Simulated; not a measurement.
# The cost of calculations on C3H4O3Sn

C3H4O3Sn (SMILES O=CC=C[O+]=[Sn-][OH]) has 11 atoms, and is taken here as neutral and with spin multiplicity 1. A run at the r²SCAN-D4/def2-SVP level (130 basis functions) finished in 5.1 s, on 2 threads of an Arm Neoverse N1.

Neighbour distances include: Sn–O 1.99 to 2.19 Å, C–O 1.21 to 1.31 Å, C–C 1.35 to 1.44 Å, O–H 0.96 Å. Single points, computed with an electronic-structure code. Each run used 2 threads of an Arm Neoverse N1.

| Method | Basis | Energy (hartree) | HOMO–LUMO gap (eV) | Wall time | Notes |
| --- | --- | --- | --- | --- | --- |
| r²SCAN-D4 | def2-SVP (130 functions) | −556.35014 | 1.60 | 5.1 s | no search from other starts; core potential |
| HF | STO-3G (61 functions) | −6299.26618 | – | 1.3 s |  |

No cost ratio is given, since the runs differ in settings.

The r²SCAN-D4/def2-SVP run was launched with `dft run input.yaml --threads 2 --pin off --max-ram 6090MiB --events-out events.jsonl --progress --plain --runs-dir runs`.

Times are wall-clock times, each measured once on a host shared with other jobs, which makes it rough. The times of the program are those of a development build of December 2026. Unless noted, its times include a search for a lower state from other starts. Results belong to these settings; their convergence is not shown here.
